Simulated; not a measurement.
# Timings for C12H8N6S2: PBE, PBE0 and more

C12H8N6S2 has 28 atoms, and is taken here with a charge of +1 and with spin multiplicity 2. A run at the PBE0-D4/def2-TZVP level (680 basis functions) needed 33 s, on one NVIDIA H100 GPU and 2 threads of an AMD EPYC 7R13 (Zen 3).

Neighbour distances include: C–S 1.76 to 1.77 Å, C–N 1.33 to 1.35 Å, C–C 1.41 to 1.47 Å, S–H 1.36 Å. Single points, computed with an electronic-structure code. Settings: def2-TZVP (680 functions); unrestricted; no search from other starts; density fitting. Each run used one NVIDIA H100 GPU and 2 threads of an AMD EPYC 7R13 (Zen 3).

| Method | Energy (hartree) | Wall time | Notes |
| --- | --- | --- | --- |
| PBE-D4 | −1585.80028 | 35 s | started from an earlier run |
| HF | −1580.87274 | 23 s | started from an earlier run |
| PBE0-D4 | −1585.85750 | 33 s |  |

No ratio to PBE-D4 is drawn for PBE0-D4, since the runs differ in settings. ⟨S²⟩ of the unrestricted determinant reaches 2.45, against 0.75 for a pure spin state. A busy host probably lengthened the runs of PBE-D4, HF and PBE0-D4.

The PBE0-D4 run was launched with `dft run in.yaml --threads 2 --pin off --events-out ev --progress --plain --max-ram 32768MiB --backend cuda --devices 0, --max-vram 18GiB`.

Times are wall-clock times, each measured once on a host shared with other jobs, which makes it rough. Other jobs may have used the GPU too. The program was a development build of December 2026, and later builds may differ in speed. The results hold for the settings shown, and need not be converged.
